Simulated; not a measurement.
# GaS5: results and run times by method

The system is a crystal of composition GaS5. A run at the r²SCAN level (6 atoms, 8×8×8 k mesh) took 36 s, on 1 thread of an Intel Xeon Platinum 8488C (Sapphire Rapids). Every run below took under five minutes.

Cell: 6 atoms, space group I-4, edges of 5.474 Å, angles of 102.5°, 102.5° and 124.5°, 19.94 Å³ per atom. Single points with forces and stress, computed with an electronic-structure code. Settings: an 8×8×8 k mesh; no spin polarisation. Hardware for each run: 1 thread of an Intel Xeon Platinum 8488C (Sapphire Rapids).
- PBE (plane waves to 420 eV with PAW; also bands on a path, DOS, Bader charges, populations and fields on a grid): 2.5 min; no gap, pressure 0.0 GPa, largest force 0.007 eV/Å
- r²SCAN (plane waves to 500 eV with PAW): 36 s; no gap, pressure −1.4 GPa, largest force 0.173 eV/Å

No ratio is drawn from the two times, since the runs differ in settings.

The r²SCAN run was launched with `dft run input.yaml --threads 1 --pin off --max-ram 2560MiB --backend cpu --events-out ev --progress --plain --runs-dir out`.

Each time is the wall time of a single run on a shared host, where other jobs can slow it. The program was a development build of December 2026, and later builds may differ in speed. Results belong to these settings; their convergence is not shown here.
